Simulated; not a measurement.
Timings for C13H10N2: PBE, MP2 and more

C13H10N2 has 25 atoms, and is taken here as neutral and with spin multiplicity 1. A run at the MP2/def2-SVP level (260 basis functions) needed 14 s, on 4 threads of an Arm Neoverse V1, building on an earlier run. Every run below took under a minute.

Neighbour distances: C–N 1.16 to 1.17 Å, C–C 1.39 to 1.88 Å, C–H 1.09 to 1.10 Å. Single points, run with an electronic-structure code. Each run used 4 threads of an Arm Neoverse V1.

Method     Basis                        Energy (hartree)  Correlation energy (hartree)  HOMO–LUMO gap (eV)  Dipole (D)  Wall time  Notes
PBE-D4     def2-TZVP (525 functions)    −610.28577        –                             4.01                0.50        17 s       no search from other starts; started from an earlier run; also forces
r²SCAN-D4  def2-TZVP (525 functions)    −610.67890        –                             4.30                –           26 s       no search from other starts; started from an earlier run
HF         6-31G (155 functions)        −606.66168        –                             11.45               –           2.4 s      no search from other starts
B3LYP-D4   6-31G (155 functions)        −610.67838        –                             5.62                –           4.6 s      no search from other starts
PBE0-D4    def2-TZVP (525 functions)    −610.32243        –                             5.80                0.53        50 s       no search from other starts; started from an earlier run; also forces
ωB97M-V    def2-mTZVPP (345 functions)  −610.78218        –                             –                   –           38 s
PBE-QIDH   6-31G* (230 functions)       −609.83496        –                             –                   –           47 s       15 frozen orbitals; also forces
MP2        def2-SVP (260 functions)     −608.47485        −2.01420                      –                   –           14 s       15 frozen orbitals; no search from other starts; started from an earlier run

With matching settings and hardware, B3LYP-D4/6-31G took about 2.0 times as long as HF/6-31G. No ratio to HF/6-31G is drawn for the other higher levels, since the runs differ in settings.

The MP2/def2-SVP run was launched with:
    dft run in.yaml --threads 4 --pin off --events-out ev --progress --plain --max-ram 6963MiB

Times are wall-clock times, each measured once on a host shared with other jobs, which makes it rough. The program was a development build of December 2026, and later builds may differ in speed. Unless noted, its times include a search for a lower state from other starts. The results hold for the settings shown, and need not be converged.
